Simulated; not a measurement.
# How long does CCSD(T) take for C2H5BF?

C2H5BF (SMILES CC=[BH-]F) has 9 atoms, and is taken here with a charge of −1 and with spin multiplicity 1. A run at the CCSD(T)/def2-SVPD level (123 basis functions) finished in 11 s, on 2 threads of an Arm Neoverse V2.

Neighbour distances include: B–F 1.43 Å, C–C 1.51 Å, B–C 1.45 Å, C–H 1.10 to 1.11 Å. Single points, computed with an electronic-structure code. Each one ran with 2 threads of an Arm Neoverse V2.

| Method | Basis | Energy (hartree) | Correlation energy (hartree) | Wall time | Notes |
| --- | --- | --- | --- | --- | --- |
| MP2 | def2-TZVPPD (236 functions) | −203.60283 | −0.72461 | 3.6 s | 4 frozen orbitals |
| CCSD(T) | def2-SVPD (123 functions) | −203.30507 | −0.65722 | 11 s | 4 frozen orbitals |

No ratio is drawn from the two times, since the runs differ in settings.

Another geometry was used too. Neighbour distances include: B–F 1.43 Å, C–C 1.52 Å, B–C 1.43 Å, C–H 1.09 to 1.10 Å. Single point, computed with an electronic-structure code. Settings: def2-SVPD (123 functions); no search from other starts. r²SCAN-D4 took 1.4 s on 2 threads of an Arm Neoverse V2. Result: energy −203.70642 hartree.

The CCSD(T)/def2-SVPD run was launched with `dft run input.yaml --threads 2 --pin off --max-ram 4350MiB --events-out events.jsonl --progress --plain --runs-dir runs`.

Each time is the wall time of a single run on a host shared with other jobs, which makes it rough. The times of the program are those of a development build of December 2026. Unless noted, its times include a search for a lower state from other starts. The results hold for the settings shown, and need not be converged.
